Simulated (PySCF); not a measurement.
# C6H10O: results and run times by method

C6H10O (SMILES OCC=C1CCC1) has 17 atoms, and is taken here as neutral and with spin multiplicity 1. A TDDFT calculation at the PBE0/def2-SVPD level (223 basis functions) finished in 21 s in PySCF, on 1 thread of an AMD EPYC 9R14 (Zen 4). Every run below took under a minute.

Neighbour distances: C–O 1.42 Å, C–C 1.32 to 1.54 Å, O–H 0.96 Å, C–H 1.08 to 1.10 Å. TDDFT calculation with polarisability, computed with PySCF 2.14.0 (with in-house routines). Settings: def2-SVPD (223 functions); density fitting. PBE0 (6 singlets and 2 triplets) took 21 s on 1 thread of an AMD EPYC 9R14 (Zen 4). Result: lowest singlet excitation 6.18 eV, HOMO–LUMO gap 6.95 eV.

Another geometry was used too. Neighbour distances: C–O 1.39 Å, C–C 1.35 to 1.58 Å, O–H 0.95 Å, C–H 1.05 to 1.15 Å. TDDFT calculation with polarisability, computed with PySCF 2.14.0 (with in-house routines). Settings: def2-SVPD (223 functions); density fitting. CAM-B3LYP (5 singlets and 2 triplets) took 39 s on 1 thread of an Arm Neoverse V1. Result: lowest singlet excitation 6.41 eV, HOMO–LUMO gap 9.16 eV.

Each time is the wall time of a single run on a shared host, where other jobs can slow it. The results hold for the settings shown, and need not be converged.
